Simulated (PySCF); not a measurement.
# What CAM-B3LYP and PBE0 cost for C4H4Li

C4H4Li has 9 atoms, and is taken here with a charge of +1 and with spin multiplicity 1. An NMR calculation at the PBE0/pcSseg-2 level (221 basis functions) took 36 s in PySCF, on 1 thread of an Arm Neoverse V1.

Neighbour distances: C–C 1.35 to 1.58 Å, Li–C 2.30 to 2.31 Å, C–H 1.09 Å. TDDFT calculation with polarisability, run with PySCF 2.14.0 (with in-house routines). Settings: def2-SVPD (124 functions); density fitting. CAM-B3LYP (6 singlets and 2 triplets) took 14 s on 1 thread of an Arm Neoverse V1. Result: lowest singlet excitation 2.51 eV, HOMO–LUMO gap 6.32 eV.

The geometry is the same as above. NMR calculation with field gradients and a triplet excitation, run with PySCF 2.14.0 (with in-house routines). Settings: pcSseg-2 (221 functions); density fitting. PBE0 took 36 s on 1 thread of an Arm Neoverse V1. Result: mean C shielding 24.9 ppm, mean H shielding 24.65 ppm, HOMO–LUMO gap 3.82 eV.

Each time is the wall time of a single run on a host shared with other jobs, which makes it rough. The results hold for the settings shown, and need not be converged.
